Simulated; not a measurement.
C3H6SSi at 11 levels of theory: results, times and hardware

C3H6SSi (SMILES CC1=C[SiH2]S1) has 11 atoms, and is taken here as neutral and with spin multiplicity 1. A run at the CCSD(T)/def2-TZVPP level (261 basis functions) took 69 s, on 4 threads of an Intel Xeon Platinum 8488C (Sapphire Rapids). Every run below took under five minutes.

Neighbour distances include: Si–S 2.17 Å, C–S 1.80 Å, Si–C 1.83 Å, C–C 1.35 to 1.48 Å. Single points, run with an electronic-structure code. Each run used 4 threads of an Intel Xeon Platinum 8488C (Sapphire Rapids).

Method     Basis                       Energy (hartree)  Correlation energy (hartree)  HOMO–LUMO gap (eV)  Dipole (D)  Wall time  Notes
BLYP-D4    def2-TZVPP (261 functions)  −805.62652        –                             4.03                –           1.5 s
revPBE-D4  def2-TZVPP (261 functions)  −805.53757        –                             4.06                –           1.4 s
B97M-V     def2-TZVPP (261 functions)  −805.50474        –                             4.55                –           5.0 s
r²SCAN-D4  def2-TZVPP (261 functions)  −805.54959        –                             4.44                1.53        3.0 s      also forces
BHLYP-D4   def2-TZVPP (261 functions)  −805.60626        –                             8.11                –           2.4 s
HSE06-D4   def2-TZVPP (261 functions)  −805.25532        –                             5.30                –           2.6 s
PBE0-D4    def2-TZVPP (261 functions)  −805.27686        –                             6.08                –           2.2 s
B2PLYP     def2-TZVPP (261 functions)  −805.31398        –                             –                   –           4.1 s      13 frozen orbitals
MP2        def2-QZVPP (491 functions)  −804.48271        −0.83859                      –                   –           18 s       13 frozen orbitals
RPA@PBE    def2-TZVPP (261 functions)  −804.88151        −1.32251                      –                   –           3.6 s      13 frozen orbitals
CCSD(T)    def2-TZVPP (261 functions)  −804.48993        −0.87109                      –                   –           69 s       13 frozen orbitals

At the same numerical settings on the same kind of machine, B2PLYP/def2-TZVPP took about 2.7 times as long as BLYP-D4/def2-TZVPP, RPA@PBE/def2-TZVPP about 2.4 times and CCSD(T)/def2-TZVPP about 46 times. No ratio to BLYP-D4/def2-TZVPP is drawn for r²SCAN-D4/def2-TZVPP or MP2/def2-QZVPP, since the runs differ in settings.

The CCSD(T)/def2-TZVPP run was launched with:
    dft run in.yaml --threads 4 --pin off --events-out ev --progress --plain --max-ram 10444MiB

Each time is the wall time of a single run on a shared host, where other jobs can slow it. The times of the program are those of a development build of December 2026. Unless noted, its times include a search for a lower state from other starts. Results belong to these settings; their convergence is not shown here.
